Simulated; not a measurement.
# How long does PBE0 take for Hg3TeBr4?

Hg3TeBr4 has 8 atoms, and is taken here with a charge of +1 and with spin multiplicity 2. A run at the PBE0-D4/def2-SVP level (250 basis functions) finished in 22 s, on 6 threads of an Intel Xeon at 2.7 GHz. Every run below took under a minute.

Neighbour distances: Hg–Te 2.68 to 3.30 Å, Hg–Br 2.46 to 2.49 Å. Single points, computed with an electronic-structure code. Settings: def2-SVP (250 functions); unrestricted; no search from other starts; core potential. Each one ran with 6 threads of an Intel Xeon at 2.7 GHz.

| Method | Energy (hartree) | Wall time | Notes |
| --- | --- | --- | --- |
| PBE-D4 | −11022.34379 | 10 s | started from an earlier run |
| PBE0-D4 | −11022.58518 | 22 s |  |
| r²SCAN0-D4 | −11023.82812 | 28 s | started from an earlier run |

No ratio to PBE-D4 is drawn for PBE0-D4 or r²SCAN0-D4, because of different settings or a start from an earlier run.

The PBE0-D4 run was launched with `dft run in.yaml --threads 6 --pin off --events-out ev --progress --plain --max-ram 7833MiB`.

Times are wall-clock times, each measured once on a host shared with other jobs, which makes it rough. The times of the program are those of a development build of December 2026. Results belong to these settings; their convergence is not shown here.
